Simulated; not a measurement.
# C2HF2MgO at 2 levels of theory: results, times and hardware

C2HF2MgO (SMILES FC=[C+][O][Mg][F]) has 7 atoms, and is taken here with a charge of +1 and with spin multiplicity 3, which need not be its ground state. A run at the PBE0/def2-TZVPD level (238 basis functions) finished in 9.6 s, on 2 threads of an Intel Xeon at 2.7 GHz.

Neighbour distances include: Mg–F 1.74 Å, Mg–O 1.96 Å, C–F 1.32 Å, C–O 1.19 Å. Single point, computed with an electronic-structure code. Settings: def2-TZVPD (238 functions); unrestricted. PBE0 took 9.6 s on 2 threads of an Intel Xeon at 2.7 GHz. Result: energy −551.16656 hartree.

Another geometry was used too. Neighbour distances include: Mg–F 1.72 Å, Mg–O 2.09 Å, C–F 1.31 Å, C–O 1.17 Å. Single point, run with an electronic-structure code. Settings: def2-SVP (93 functions); unrestricted; no search from other starts. r²SCAN-D4 took 2.6 s on 2 threads of an Intel Xeon at 2.7 GHz. Result: energy −550.92709 hartree.

The PBE0/def2-TZVPD run was launched with `dft run input.yaml --threads 2 --pin off --max-ram 4350MiB --events-out events.jsonl --progress --plain --runs-dir runs`.

Each time is the wall time of a single run on a host shared with other jobs, which makes it rough. The program was a development build of December 2026, and later builds may differ in speed. Unless noted, its times include a search for a lower state from other starts. The results hold for the settings shown, and need not be converged.
